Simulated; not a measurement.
The cost of calculations on CH6OSn

CH6OSn has 9 atoms, and is taken here with a charge of +1 and with spin multiplicity 2. A run at the r²SCAN-D4/def2-SVP level (84 basis functions) needed 2.5 s, on 2 threads of an Intel Xeon Platinum 8259CL (Cascade Lake). Every run below took under ten seconds.

Neighbour distances: Sn–O 2.52 Å, Sn–C 2.40 Å, O–H 0.96 to 0.97 Å, C–H 1.09 to 1.10 Å. No bond of normal length joins CH5OSn and H, which come within 2.20 Å. Single points, run with an electronic-structure code. Settings: unrestricted. Each run used 2 threads of an Intel Xeon Platinum 8259CL (Cascade Lake).

Method     Basis                    Energy (hartree)  Wall time  Notes
r²SCAN-D4  def2-SVP (84 functions)  −330.81684        2.5 s      no search from other starts; core potential
HF         STO-3G (43 functions)    −6077.73498       5.1 s

No ratio is drawn from the two times, since the runs differ in settings. ⟨S²⟩ of the unrestricted determinant reaches 1.17, against 0.75 for a pure spin state.

The r²SCAN-D4/def2-SVP run was launched with:
    dft run input.yaml --threads 2 --pin off --max-ram 4350MiB --events-out events.jsonl --progress --plain --runs-dir runs

Times are wall-clock times, each measured once on a shared host, where other jobs can slow it. The program was a development build of December 2026, and later builds may differ in speed. Unless noted, its times include a search for a lower state from other starts. The results hold for the settings shown, and need not be converged.
